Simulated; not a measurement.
# Timings for Ti3O6: PBE, PBE0 and more

Ti3O6 has 9 atoms, and is taken here as neutral and with spin multiplicity 3, which need not be its ground state. A run at the PBE0-D4/def2-TZVPD level (384 basis functions) needed 2.9 min, on 4 threads of an Arm Neoverse V1. Every run below took under five minutes.

Neighbour distances: Ti–Ti 2.79 to 3.05 Å, Ti–O 1.63 to 2.06 Å. Single points, run with an electronic-structure code. Settings: def2-TZVPD (384 functions); unrestricted; no search from other starts. Each one ran with 4 threads of an Arm Neoverse V1.

| Method | Energy (hartree) | Wall time | Notes |
| --- | --- | --- | --- |
| PBE-D4 | −2999.26489 | 35 s | started from an earlier run |
| r²SCAN-D4 | −3000.04603 | 66 s | started from an earlier run |
| PBE0-D4 | −2999.19235 | 2.9 min |  |

No ratio to PBE-D4 is drawn for r²SCAN-D4 or PBE0-D4, because of different settings or a start from an earlier run.

The PBE0-D4 run was launched with `dft run in.yaml --threads 4 --pin off --events-out ev --progress --plain --max-ram 6963MiB`.

Each time is the wall time of a single run on a host shared with other jobs, which makes it rough. The times of the program are those of a development build of December 2026. Results belong to these settings; their convergence is not shown here.
